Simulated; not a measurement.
# The cost of calculations on CH6NOS

CH6NOS (SMILES C[NH2+][SH]=O) has 10 atoms, and is taken here with a charge of +1 and with spin multiplicity 1. A run at the r²SCAN-D4/def2-SVP level (90 basis functions) needed 1.6 s, on 1 thread of an Intel Xeon Platinum 8488C (Sapphire Rapids). Every run below took under ten seconds.

Neighbour distances include: S–O 1.42 Å, N–S 1.99 Å, C–N 1.47 Å, S–H 1.44 Å. Single points, run with an electronic-structure code. Each one ran with 1 thread of an Intel Xeon Platinum 8488C (Sapphire Rapids).

| Method | Basis | Energy (hartree) | Wall time | Notes |
| --- | --- | --- | --- | --- |
| r²SCAN-D4 | def2-SVP (90 functions) | −569.16592 | 1.6 s | no search from other starts |
| HF | STO-3G (30 functions) | −561.29329 | 0.18 s |  |

No ratio is drawn from the two times, since the runs differ in settings.

The r²SCAN-D4/def2-SVP run was launched with `dft run input.yaml --threads 1 --pin off --max-ram 2610MiB --events-out events.jsonl --progress --plain --runs-dir runs`.

Each time is the wall time of a single run on a host shared with other jobs, which makes it rough. The times of the program are those of a development build of December 2026. Unless noted, its times include a search for a lower state from other starts. Results belong to these settings; their convergence is not shown here.
